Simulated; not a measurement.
# What PBE and r²SCAN cost for NaB4N4

The system is a crystal of composition NaB4N4. A run at the r²SCAN level (9 atoms, 12×12×6 k mesh) finished in 5.5 min, on 1 thread of an Intel Xeon Platinum 8375C (Ice Lake). Every run below took under ten minutes.

Cell: 9 atoms, space group P-6m2, edges of 5.007, 5.007 and 7.386 Å, angles of 90°, 90° and 120°, 17.82 Å³ per atom. Single points with forces, stress, bands on a path, DOS, Bader charges and populations, computed with an electronic-structure code. Settings: a 12×12×6 k mesh; no spin polarisation. Each one ran with 1 thread of an Intel Xeon Platinum 8375C (Ice Lake).

| Method | Basis | Gap (eV) | Pressure (GPa) | Largest force (eV/Å) | Wall time | Notes |
| --- | --- | --- | --- | --- | --- | --- |
| PBE-D3(BJ) | PAW, 420 eV | none | 0.0 | 0.003 | 3.7 min |  |
| r²SCAN | PAW, 500 eV | none | −0.9 | 0.018 | 5.5 min | also fields on a grid |

No ratio is drawn from the two times, since the runs differ in settings.

The r²SCAN run was launched with `dft run input.yaml --threads 1 --pin off --max-ram 2560MiB --backend cpu --events-out ev --progress --plain --runs-dir out`.

Times are wall-clock times, each measured once on a shared host, where other jobs can slow it. The program was a development build of December 2026, and later builds may differ in speed. The results hold for the settings shown, and need not be converged.
